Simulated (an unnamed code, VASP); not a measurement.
# Timings for FePt3: PBE, B3LYP and more

The system is a crystal of composition FePt3. A run at the B3LYP level (4 atoms, 4×4×4 k mesh) took 34 s in the unnamed code, on 2 threads of an Intel Xeon 6975P-C (Granite Rapids).

Cell: 4 atoms, space group Pm-3m, edges of 3.864 Å, angles of 90°, 14.42 Å³ per atom. Single points with forces and stress, run with the unnamed code. Settings: spin-polarised.

| Method | Basis | k mesh | Gap (eV) | Pressure (GPa) | Net moment (μB) | Wall time | Hardware | Notes |
| --- | --- | --- | --- | --- | --- | --- | --- | --- |
| LDA | PAW, 420 eV | 10×10×10 | none | −7.3 | 4.20 | 28 s | 4 threads, AMD EPYC (Zen 3) | also populations |
| PBE | PAW, 420 eV | 10×10×10 | none | 9.0 | 4.32 | 18 s | 4 threads, AMD EPYC (Zen 3) | also populations |
| r²SCAN | PAW, 500 eV | 10×10×10 | none | 5.2 | 4.70 | 17 s | 4 threads, Arm Neoverse V2 | also populations |
| HF | PAW, 420 eV | 4×4×4 | none | 21.4 | 4.72 | 50 s | 2 threads, AMD EPYC 9R45 (Zen 5) | also fields on a grid |
| B3LYP | PAW, 420 eV | 4×4×4 | none | 16.0 | 4.75 | 34 s | 2 threads, Intel Xeon 6975P-C (Granite Rapids) |  |
| HSE06 | PAW, 420 eV | 4×4×4 | none | 4.0 | 4.93 | 2.5 min | 2 threads, Intel Xeon 6975P-C (Granite Rapids) | also bands on a path |
| PBE0 | PAW, 420 eV | 4×4×4 | none | 4.2 | 4.94 | 46 s | 2 threads, Intel Xeon Platinum 8488C (Sapphire Rapids) | also fields on a grid |

No ratio to PBE is drawn for the higher levels, since the runs differ in hardware and settings.

The cell is the same as above. Single points with populations, run with VASP 6.6.1. Settings: plane waves to 520 eV with PAW (Fe, Pt); spin-polarised.

| Method | k mesh | Gap (eV) | Pressure (GPa) | Net moment (μB) | Hardware | Notes |
| --- | --- | --- | --- | --- | --- | --- |
| PBE | 7×7×7 | none | 9.0 | 4.47 | 1 MPI rank, Intel Xeon 6975P-C (Granite Rapids) | also fields on a grid |
| r²SCAN | 7×7×7 | none | 5.8 | 4.84 | 1 MPI rank, Intel Xeon 6975P-C (Granite Rapids) | also bands on a path |
| HF | 4×4×4 | none | 20.7 | 4.75 | 4 MPI ranks, AMD EPYC 7R13 (Zen 3) |  |
| HSE06 | 4×4×4 | none | 4.0 | 4.93 | 4 MPI ranks, Intel Xeon Platinum 8375C (Ice Lake) | also fields on a grid |

The starting cell is the same as above. Relaxations of cell and atoms, run with the unnamed code. Further output: populations and fields on a grid. Settings: a 12×12×12 k mesh; spin-polarised. Hardware for each run: 1 thread of an Intel Xeon 6975P-C (Granite Rapids).

| Method | Basis | Relaxed volume (Å³/atom) | Gap (eV) | Net moment (μB) | Wall time |
| --- | --- | --- | --- | --- | --- |
| PBE-D3(BJ) | PAW, 420 eV | 14.52 | none | 4.39 | 68 s |
| r²SCAN | PAW, 500 eV | 14.71 | none | 4.75 | 3.4 min |

No cost ratio is given, since the runs differ in settings.

The B3LYP run was launched with `dft run input.yaml --threads 2 --pin off --max-ram 5632MiB --backend cpu --events-out ev --progress --plain --runs-dir out`.

Each time is the wall time of a single run on a host shared with other jobs, which makes it rough. The unnamed code was a development build of December 2026, and later builds may differ in speed. With spin, its times can include a search for a lower state. Some runs may not have reached the lowest state. Results belong to these settings; their convergence is not shown here.
